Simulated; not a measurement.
# Ga31SiN32 at 2 levels of theory: results, times and hardware

The system is a supercell of composition Ga31SiN32 with a charge of +1 per cell. A run at the HSE06 level (64 atoms, 1×1×1 shifted k mesh) took 13 s, on one NVIDIA GB200 GPU and 8 threads of an Arm Neoverse V2. Every run below took under a minute.

Cell: 64 atoms, edges of 8.996 Å, angles of 90°, 11.38 Å³ per atom. Single point with forces, populations and analysis of states, run with an electronic-structure code. Settings: plane waves to 420 eV with PAW; a 1×1×1 shifted k mesh; no spin polarisation; symmetry off. HSE06 took 13 s on one NVIDIA GB200 GPU and 8 threads of an Arm Neoverse V2. Result: gap 4.37 eV, largest force 0.153 eV/Å.

Starting cell: 64 atoms, edges of 8.996 Å, angles of 90°, 11.38 Å³ per atom. Its atoms' positions may differ from those above. Relaxation of the atoms, computed with an electronic-structure code. Further output: populations. Settings: plane waves to 420 eV with PAW; a 1×1×1 shifted k mesh; no spin polarisation; symmetry off. PBEsol took 3.9 s on one NVIDIA GB200 GPU and 8 threads of an Arm Neoverse V2. Result: gap 3.02 eV.

The HSE06 run was launched with `dft run in.yaml --threads 8 --pin off --max-ram 118750MiB --runs-dir r --events-out ev --progress --plain --backend cuda --devices 0, --max-vram 170GiB`.

Each time is the wall time of a single run on a shared host, where other jobs can slow it. Other jobs may have used the GPU too. The program was a development build of December 2026, and later builds may differ in speed. Gaps lie between the cell's highest filled and lowest empty level on the k mesh. The 1×1×1 mesh is coarse, and a denser one would cost more. Results belong to these settings; their convergence is not shown here.
